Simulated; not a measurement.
# How long does r²SCAN take for BSiPH3?

BSiPH3 (SMILES B=[P+]=[SiH2]) has 6 atoms, and is taken here with a charge of +1 and with spin multiplicity 1. A run at the r²SCAN-D4/def2-SVP level (65 basis functions) needed 0.60 s, on 2 threads of an Intel Xeon Platinum 8375C (Ice Lake). Every run below took under ten seconds.

Neighbour distances: Si–P 2.15 Å, B–P 1.70 Å, Si–H 1.46 Å, B–H 1.15 Å. Single points, run with an electronic-structure code. Each run used 2 threads of an Intel Xeon Platinum 8375C (Ice Lake).
- r²SCAN-D4 (def2-SVP, 65 functions; no search from other starts): 0.60 s; energy −656.84052 hartree, HOMO–LUMO gap 3.06 eV
- HF (STO-3G, 26 functions): 0.10 s; energy −648.35666 hartree

No cost ratio is given, since the runs differ in settings.

The r²SCAN-D4/def2-SVP run was launched with `dft run input.yaml --threads 2 --pin off --max-ram 4350MiB --events-out events.jsonl --progress --plain --runs-dir runs`.

Times are wall-clock times, each measured once on a host shared with other jobs, which makes it rough. The times of the program are those of a development build of December 2026. Unless noted, its times include a search for a lower state from other starts. Results belong to these settings; their convergence is not shown here.
